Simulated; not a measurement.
# The cost of calculations on Zr2S4

Zr2S4 has 6 atoms, and is taken here as neutral and with spin multiplicity 1. A run at the CCSD(T)/def2-SVP level (134 basis functions) needed 15 s, on 4 threads of an Intel Xeon Platinum 8488C (Sapphire Rapids), building on an earlier run. Every run below took under a minute.

Neighbour distances: Zr–Zr 2.89 Å, Zr–S 2.23 to 2.57 Å. Single points, computed with an electronic-structure code. Settings: no search from other starts; core potential; started from an earlier run. Hardware for each run: 4 threads of an Intel Xeon Platinum 8488C (Sapphire Rapids).

| Method | Basis | Energy (hartree) | Correlation energy (hartree) | HOMO–LUMO gap (eV) | Wall time | Notes |
| --- | --- | --- | --- | --- | --- | --- |
| PBE-D4 | def2-TZVP (228 functions) | −1686.59994 | – | 1.24 | 2.4 s |  |
| r²SCAN-D4 | def2-TZVP (228 functions) | −1687.17714 | – | 1.56 | 5.5 s |  |
| PBE0-D4 | def2-TZVP (228 functions) | −1686.65453 | – | 2.85 | 4.2 s |  |
| ωB97M-V | def2-TZVP (228 functions) | −1686.96014 | – | 6.40 | 11 s |  |
| MP2 | def2-TZVP (228 functions) | −1684.81456 | −1.32033 | – | 3.7 s | 20 frozen orbitals |
| RPA@PBE | def2-TZVP (228 functions) | −1685.38124 | −2.00312 | – | 5.5 s | 20 frozen orbitals |
| CCSD(T) | def2-SVP (134 functions) | −1684.01518 | −1.08524 | – | 15 s | 20 frozen orbitals |

No ratio to PBE-D4/def2-TZVP is drawn for the higher levels, because of different settings or a start from an earlier run.

The CCSD(T)/def2-SVP run was launched with `dft run in.yaml --threads 4 --pin off --events-out ev --progress --plain --max-ram 4787MiB`.

Times are wall-clock times, each measured once on a shared host, where other jobs can slow it. The times of the program are those of a development build of December 2026. Results belong to these settings; their convergence is not shown here.
